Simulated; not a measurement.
# The cost of calculations on C2H3FGe2

C2H3FGe2 has 8 atoms, and is taken here as neutral and with spin multiplicity 1. A run at the CCSD(T)/def2-SVP level (121 basis functions) finished in 74 s, on 2 threads of an AMD EPYC (Zen 3).

Neighbour distances include: Ge–Ge 2.60 Å, Ge–F 1.77 Å, Ge–C 1.89 to 2.24 Å, C–C 1.45 Å. Single points, run with an electronic-structure code. Hardware for each run: 2 threads of an AMD EPYC (Zen 3).
- PBE0 (def2-TZVPD, 249 functions; also forces): 41 s; energy −4331.22067 hartree, HOMO–LUMO gap 3.47 eV, dipole 2.29 D
- MP2 (def2-TZVPP, 231 functions; 21 frozen orbitals): 33 s; energy −4328.75721 hartree, correlation energy −1.05977 hartree
- CCSD(T) (def2-SVP, 121 functions; 21 frozen orbitals): 74 s; energy −4327.88578 hartree, correlation energy −0.93473 hartree

No ratio to PBE0/def2-TZVPD is drawn for MP2/def2-TZVPP or CCSD(T)/def2-SVP, since the runs differ in settings.

Another geometry was used too. Neighbour distances include: Ge–Ge 2.70 Å, Ge–F 1.85 Å, Ge–C 1.89 to 2.32 Å, C–C 1.43 Å. Single point, run with an electronic-structure code. Settings: def2-SVP (121 functions); no search from other starts. r²SCAN-D4 took 10 s on 2 threads of an AMD EPYC (Zen 3). Result: energy −4331.09214 hartree.

The CCSD(T)/def2-SVP run was launched with `dft run input.yaml --threads 2 --pin off --max-ram 4350MiB --events-out events.jsonl --progress --plain --runs-dir runs`.

Each time is the wall time of a single run on a shared host, where other jobs can slow it. The program was a development build of December 2026, and later builds may differ in speed. Unless noted, its times include a search for a lower state from other starts. Results belong to these settings; their convergence is not shown here.
